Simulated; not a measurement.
C3H3F5O: results and run times by method

C3H3F5O (SMILES FCC(F)OC(F)(F)F) has 12 atoms, and is taken here as neutral and with spin multiplicity 1. A run at the CCSD(T)/def2-SVP level (141 basis functions) took 54 s, on 4 threads of an Arm Neoverse V1.

Neighbour distances: C–F 1.31 to 1.36 Å, C–O 1.35 to 1.39 Å, C–C 1.51 Å, C–H 1.10 Å. Single points, computed with an electronic-structure code. Each run used 4 threads of an Arm Neoverse V1.

Method   Basis                       Energy (hartree)  Correlation energy (hartree)  Wall time  Notes
MP2      def2-TZVPP (321 functions)  −689.67009        −1.94917                      9.3 s      9 frozen orbitals
CCSD(T)  def2-SVP (141 functions)    −688.43164        −1.55789                      54 s       9 frozen orbitals

No cost ratio is given, since the runs differ in settings.

Another geometry was used too. Neighbour distances: C–F 1.32 to 1.36 Å, C–O 1.34 to 1.41 Å, C–C 1.53 Å, C–H 1.09 to 1.10 Å. Single point, run with an electronic-structure code. Settings: def2-SVP (141 functions); no search from other starts. r²SCAN-D4 took 1.9 s on 4 threads of an Arm Neoverse V1. Result: energy −689.72702 hartree.

The CCSD(T)/def2-SVP run was launched with:
    dft run input.yaml --threads 4 --pin off --max-ram 7830MiB --events-out events.jsonl --progress --plain --runs-dir runs

Each time is the wall time of a single run on a shared host, where other jobs can slow it. The times of the program are those of a development build of December 2026. Unless noted, its times include a search for a lower state from other starts. The results hold for the settings shown, and need not be converged.
